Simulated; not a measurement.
# C2H9GeN at 4 levels of theory: results, times and hardware

C2H9GeN (SMILES [CH3][GeH]([CH3])[NH2]) has 13 atoms, and is taken here as neutral and with spin multiplicity 1. A run at the CCSD(T)/def2-SVP level (119 basis functions) finished in 15 s, on 2 threads of an Arm Neoverse V2. Every run below took under a minute.

Neighbour distances include: Ge–N 1.87 Å, Ge–C 1.96 to 1.98 Å, Ge–H 1.56 Å, N–H 1.03 Å. Single points, run with an electronic-structure code. Each run used 2 threads of an Arm Neoverse V2.
- PBE0 (def2-TZVPD, 246 functions; also forces): 8.1 s; energy −2213.03309 hartree, HOMO–LUMO gap 7.23 eV, dipole 1.40 D
- MP2 (def2-TZVPP, 267 functions; 12 frozen orbitals): 6.0 s; energy −2211.71437 hartree, correlation energy −0.84456 hartree
- CCSD(T) (def2-SVP, 119 functions; 12 frozen orbitals): 15 s; energy −2211.21708 hartree, correlation energy −0.77006 hartree

No ratio to PBE0/def2-TZVPD is drawn for MP2/def2-TZVPP or CCSD(T)/def2-SVP, since the runs differ in settings.

Another geometry was used too. Neighbour distances include: Ge–N 1.83 Å, Ge–C 1.97 to 1.99 Å, Ge–H 1.51 Å, N–H 1.01 Å. Single point, run with an electronic-structure code. Settings: def2-SVP (119 functions); no search from other starts. r²SCAN-D4 took 1.9 s on 2 threads of an Arm Neoverse V2. Result: energy −2212.94977 hartree.

The CCSD(T)/def2-SVP run was launched with `dft run input.yaml --threads 2 --pin off --max-ram 4350MiB --events-out events.jsonl --progress --plain --runs-dir runs`.

Each time is the wall time of a single run on a host shared with other jobs, which makes it rough. The program was a development build of December 2026, and later builds may differ in speed. Unless noted, its times include a search for a lower state from other starts. Results belong to these settings; their convergence is not shown here.
